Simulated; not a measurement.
# What HF and r²SCAN cost for CH2LiSi

CH2LiSi has 5 atoms, and is taken here with a charge of +1 and with spin multiplicity 1. A run at the r²SCAN-D4/def2-SVP level (51 basis functions) finished in 0.40 s, on 1 thread of an AMD EPYC 9R45 (Zen 5). Every run below took under ten seconds.

Neighbour distances: Si–C 1.78 Å, Li–Si 2.86 Å, Li–C 2.06 Å, C–H 1.09 Å. Single points, computed with an electronic-structure code. Hardware for each run: 1 thread of an AMD EPYC 9R45 (Zen 5).
- r²SCAN-D4 (def2-SVP, 51 functions; no search from other starts): 0.40 s; energy −335.84653 hartree
- HF (STO-3G, 21 functions): 0.06 s; energy −331.31217 hartree

No cost ratio is given, since the runs differ in settings.

The r²SCAN-D4/def2-SVP run was launched with `dft run input.yaml --threads 1 --pin off --max-ram 2610MiB --events-out events.jsonl --progress --plain --runs-dir runs`.

Times are wall-clock times, each measured once on a shared host, where other jobs can slow it. The times of the program are those of a development build of December 2026. Unless noted, its times include a search for a lower state from other starts. The results hold for the settings shown, and need not be converged.
